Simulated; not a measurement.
# What HF and r²SCAN cost for InH5SO3

InH5SO3 (SMILES O[S+](O)[O][InH3-]) has 10 atoms, and is taken here as neutral and with spin multiplicity 1. A run at the r²SCAN-D4/def2-SVP level (111 basis functions) needed 2.5 s, on 2 threads of an Arm Neoverse V2.

Neighbour distances: In–O 2.27 Å, S–O 1.45 to 1.64 Å, In–H 1.69 to 1.76 Å, O–H 0.96 to 0.98 Å. Single points, computed with an electronic-structure code. Hardware for each run: 2 threads of an Arm Neoverse V2.
- r²SCAN-D4 (def2-SVP, 111 functions; no search from other starts; core potential): 2.5 s; energy −816.54466 hartree, HOMO–LUMO gap 5.04 eV
- HF (STO-3G, 56 functions): 0.54 s; energy −6300.27475 hartree

No cost ratio is given, since the runs differ in settings.

The r²SCAN-D4/def2-SVP run was launched with `dft run input.yaml --threads 2 --pin off --max-ram 5220MiB --events-out events.jsonl --progress --plain --runs-dir runs`.

Times are wall-clock times, each measured once on a shared host, where other jobs can slow it. The times of the program are those of a development build of December 2026. Unless noted, its times include a search for a lower state from other starts. The results hold for the settings shown, and need not be converged.
